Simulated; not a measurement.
# What r²SCAN and CCSD(T) cost for C5H4F3NO

C5H4F3NO (SMILES Nc1ccc(C(F)(F)F)o1) has 14 atoms, and is taken here as neutral and with spin multiplicity 1. A run at the CCSD(T)/def2-SVP level (160 basis functions) needed 3.0 min, on 2 threads of an Arm Neoverse V2. Every run below took under five minutes.

Neighbour distances include: C–F 1.34 to 1.35 Å, C–O 1.35 to 1.37 Å, C–N 1.37 Å, C–C 1.37 to 1.48 Å. Single points, run with an electronic-structure code. Hardware for each run: 2 threads of an Arm Neoverse V2.

| Method | Basis | Energy (hartree) | Correlation energy (hartree) | Wall time | Notes |
| --- | --- | --- | --- | --- | --- |
| MP2 | def2-TZVPP (366 functions) | −621.49838 | −1.96009 | 32 s | 10 frozen orbitals |
| CCSD(T) | def2-SVP (160 functions) | −620.42202 | −1.62464 | 3.0 min | 10 frozen orbitals |

No cost ratio is given, since the runs differ in settings.

Another geometry was used too. Neighbour distances include: C–F 1.34 to 1.35 Å, C–O 1.34 to 1.37 Å, C–N 1.37 Å, C–C 1.36 to 1.48 Å. Single point, computed with an electronic-structure code. Settings: def2-SVP (160 functions); no search from other starts. r²SCAN-D4 took 4.2 s on 2 threads of an Arm Neoverse V2. Result: energy −621.67095 hartree, HOMO–LUMO gap 4.43 eV.

The CCSD(T)/def2-SVP run was launched with `dft run input.yaml --threads 2 --pin off --max-ram 5220MiB --events-out events.jsonl --progress --plain --runs-dir runs`.

Times are wall-clock times, each measured once on a host shared with other jobs, which makes it rough. The times of the program are those of a development build of December 2026. Unless noted, its times include a search for a lower state from other starts. Results belong to these settings; their convergence is not shown here.
